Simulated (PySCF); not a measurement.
Si2H4OCl4: results and run times by method

Si2H4OCl4 has 11 atoms, and is taken here as neutral and with spin multiplicity 1. A run at the CCSD(T)/def2-SVP level (142 basis functions) needed 2.7 min in PySCF, on 8 threads of an Intel Xeon Platinum 8259CL (Cascade Lake). Every run below took under five minutes.

Neighbour distances: Si–Cl 2.02 to 2.03 Å, Si–O 1.65 Å, Si–H 1.48 to 1.49 Å, O–H 0.96 Å. No bond of normal length joins SiCl4 and SiH4O, which come within 3.31 Å. Single points, run with PySCF 2.14.0. Settings: density fitting. Each run used 8 threads of an Intel Xeon Platinum 8259CL (Cascade Lake).

Method     Basis                       Energy (hartree)  Correlation energy (hartree)  HOMO–LUMO gap (eV)  Dipole (D)  Wall time  Notes
PBE-D4     def2-TZVPP (339 functions)  −2496.64772       –                             5.78                1.30        20 s
SVWN5      def2-TZVPP (339 functions)  −2488.98605       –                             5.62                1.36        14 s
r²SCAN-D4  def2-TZVPP (339 functions)  −2497.57044       –                             6.55                1.37        43 s
B3LYP-D4   def2-TZVPP (339 functions)  −2497.89417       –                             7.86                1.38        24 s
PBE0-D4    def2-TZVPP (339 functions)  −2496.85500       –                             8.34                1.38        25 s
ωB97M-V    def2-TZVPP (339 functions)  −2497.62424       –                             12.67               1.40        89 s
B2PLYP     def2-TZVPP (339 functions)  −2496.96523       –                             –                   –           27 s       31 frozen orbitals
MP2        def2-TZVPP (339 functions)  −2494.66524       −1.24590                      –                   –           9.3 s      31 frozen orbitals
CCSD(T)    def2-SVP (142 functions)    −2493.48385       −1.01201                      –                   –           2.7 min    31 frozen orbitals

With matching settings and hardware, ωB97M-V/def2-TZVPP took about 4.5 times as long as PBE-D4/def2-TZVPP, B2PLYP/def2-TZVPP about 1.3 times and MP2/def2-TZVPP about 0.47 times. A ratio under one can come from fewer iterations or a quieter host. No ratio to PBE-D4/def2-TZVPP is drawn for CCSD(T)/def2-SVP, since the runs differ in settings.

The CCSD(T)/def2-SVP run was launched with:
    python input.py

Times are wall-clock times, each measured once on a shared host, where other jobs can slow it. The results hold for the settings shown, and need not be converged.
